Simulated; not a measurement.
# Ca2SnN2: results and run times by method

The system is a crystal of composition Ca2SnN2. A run at the r²SCAN level (5 atoms, 12×12×12 k mesh) took 60 s, on 1 thread of an Intel Xeon at 2.7 GHz.

Starting cell: 5 atoms, space group Immm, edges of 5.889 Å, angles of 146.5°, 130.8° and 60.9°, 16.92 Å³ per atom. Relaxation of cell and atoms, computed with an electronic-structure code. Settings: plane waves to 420 eV with PAW; a 12×12×12 k mesh; no spin polarisation. PBE took 2.9 min on 1 thread of an Intel Xeon at 2.7 GHz. Result: relaxed volume 16.91 Å³/atom, no gap.

Another cell: 5 atoms, space group Immm, edges of 5.883 Å, angles of 146.5°, 130.6° and 61.1°, 16.91 Å³ per atom. Single point with forces and stress, computed with an electronic-structure code. Settings: plane waves to 500 eV with PAW; a 12×12×12 k mesh; no spin polarisation. r²SCAN took 60 s on 1 thread of an Intel Xeon at 2.7 GHz. Result: no gap, pressure −2.2 GPa, largest force 0.196 eV/Å.

The r²SCAN run was launched with `dft run input.yaml --threads 1 --pin off --max-ram 2560MiB --backend cpu --events-out ev --progress --plain --runs-dir out`.

Each time is the wall time of a single run on a shared host, where other jobs can slow it. The times of the program are those of a development build of December 2026. Results belong to these settings; their convergence is not shown here.
